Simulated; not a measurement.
# C16H33Cl3Si: results and run times by method

C16H33Cl3Si has 53 atoms, and is taken here with a charge of −1 and with spin multiplicity 2. A run at the PBE0-D4/def2-TZVP level (842 basis functions) took 8.5 s, on one NVIDIA H100 GPU and 2 threads of an AMD EPYC 7R13 (Zen 3). Every run below took under ten seconds.

Neighbour distances: Si–Cl 2.07 Å, Si–C 1.87 Å, C–C 1.53 to 1.54 Å, C–H 1.11 Å. Single points, run with an electronic-structure code. Settings: def2-TZVP (842 functions); unrestricted; no search from other starts; density fitting. Each one ran with one NVIDIA H100 GPU and 2 threads of an AMD EPYC 7R13 (Zen 3).
- PBE-D4 (started from an earlier run): 7.5 s; energy −2298.54196 hartree
- HF (started from an earlier run): 6.0 s; energy −2292.87405 hartree
- PBE0-D4: 8.5 s; energy −2298.78081 hartree

No ratio to PBE-D4 is drawn for PBE0-D4, since the runs differ in settings. The highest filled level lies above zero in at least one run, where the extra charge is then held only by the finite basis.

The PBE0-D4 run was launched with `dft run in.yaml --threads 2 --pin off --events-out ev --progress --plain --max-ram 22528MiB --backend cuda --devices 0, --max-vram 18GiB`.

Times are wall-clock times, each measured once on a shared host, where other jobs can slow it. Other jobs may have used the GPU too. The times of the program are those of a development build of December 2026. The results hold for the settings shown, and need not be converged.
